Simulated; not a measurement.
How long does CCSD(T) take for C3H4BrF?

C3H4BrF (SMILES FCC=CBr) has 9 atoms, and is taken here as neutral and with spin multiplicity 1. A run at the CCSD(T)/def2-TZVPP level (228 basis functions) needed 2.2 min, on 4 threads of an AMD EPYC 7B13 (Zen 3). Every run below took under five minutes.

Neighbour distances: C–Br 1.88 Å, C–F 1.39 Å, C–C 1.32 to 1.49 Å, C–H 1.08 to 1.10 Å. Single points, computed with an electronic-structure code. Each run used 4 threads of an AMD EPYC 7B13 (Zen 3).

Method     Basis                       Energy (hartree)  Correlation energy (hartree)  HOMO–LUMO gap (eV)  Dipole (D)  Wall time  Notes
LDA        def2-TZVPP (228 functions)  −2785.49967       –                             4.69                –           1.1 s
revPBE-D4  def2-TZVPP (228 functions)  −2790.51463       –                             4.79                –           1.5 s
B97M-V     def2-TZVPP (228 functions)  −2790.28535       –                             5.31                –           6.5 s
r²SCAN-D4  def2-TZVPP (228 functions)  −2790.65448       –                             5.19                1.59        3.6 s      also forces
HF         def2-mTZVP (124 functions)  −2787.80785       –                             –                   –           0.80 s
HSE06-D4   def2-TZVPP (228 functions)  −2790.24410       –                             6.12                –           2.9 s
LC-ωPBE    def2-TZVPP (228 functions)  −2790.29007       –                             11.85               –           2.2 s
PBE0-D4    def2-TZVPP (228 functions)  −2790.25075       –                             6.90                –           2.6 s
B2PLYP     def2-TZVPP (228 functions)  −2790.23866       –                             –                   –           4.5 s      13 frozen orbitals
MP2        def2-QZVPP (437 functions)  −2789.28799       −1.38558                      –                   –           19 s       13 frozen orbitals
RPA@PBE    def2-TZVPP (228 functions)  −2789.36178       −1.57691                      –                   –           4.0 s      13 frozen orbitals
CCSD(T)    def2-TZVPP (228 functions)  −2788.92394       −1.08046                      –                   –           2.2 min    13 frozen orbitals

On like hardware and at like settings, B2PLYP/def2-TZVPP took about 4.0 times as long as LDA/def2-TZVPP, RPA@PBE/def2-TZVPP about 3.6 times and CCSD(T)/def2-TZVPP about 120 times. No ratio to LDA/def2-TZVPP is drawn for r²SCAN-D4/def2-TZVPP or MP2/def2-QZVPP, since the runs differ in settings.

The CCSD(T)/def2-TZVPP run was launched with:
    dft run in.yaml --threads 4 --pin off --events-out ev --progress --plain --max-ram 10444MiB

Each time is the wall time of a single run on a host shared with other jobs, which makes it rough. The program was a development build of December 2026, and later builds may differ in speed. Unless noted, its times include a search for a lower state from other starts. Results belong to these settings; their convergence is not shown here.
